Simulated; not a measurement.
B2SiH2BrF: results and run times by method

B2SiH2BrF (SMILES B=[BH-][Si+](F)Br) has 7 atoms, and is taken here as neutral and with spin multiplicity 1. A run at the r²SCAN-D4/def2-SVP level (102 basis functions) needed 2.4 s, on 2 threads of an Intel Xeon Platinum 8259CL (Cascade Lake). Every run below took under ten seconds.

Neighbour distances include: Si–Br 2.25 Å, Si–F 1.62 Å, B–Si 1.86 Å, B–B 1.51 Å. Single points, run with an electronic-structure code. Hardware for each run: 2 threads of an Intel Xeon Platinum 8259CL (Cascade Lake).

Method     Basis                     Energy (hartree)  HOMO–LUMO gap (eV)  Wall time  Notes
r²SCAN-D4  def2-SVP (102 functions)  −3013.75671       2.68                2.4 s      no search from other starts
HF         STO-3G (44 functions)     −2978.12649       –                   0.42 s

No cost ratio is given, since the runs differ in settings.

The r²SCAN-D4/def2-SVP run was launched with:
    dft run input.yaml --threads 2 --pin off --max-ram 4350MiB --events-out events.jsonl --progress --plain --runs-dir runs

Each time is the wall time of a single run on a shared host, where other jobs can slow it. The program was a development build of December 2026, and later builds may differ in speed. Unless noted, its times include a search for a lower state from other starts. Results belong to these settings; their convergence is not shown here.
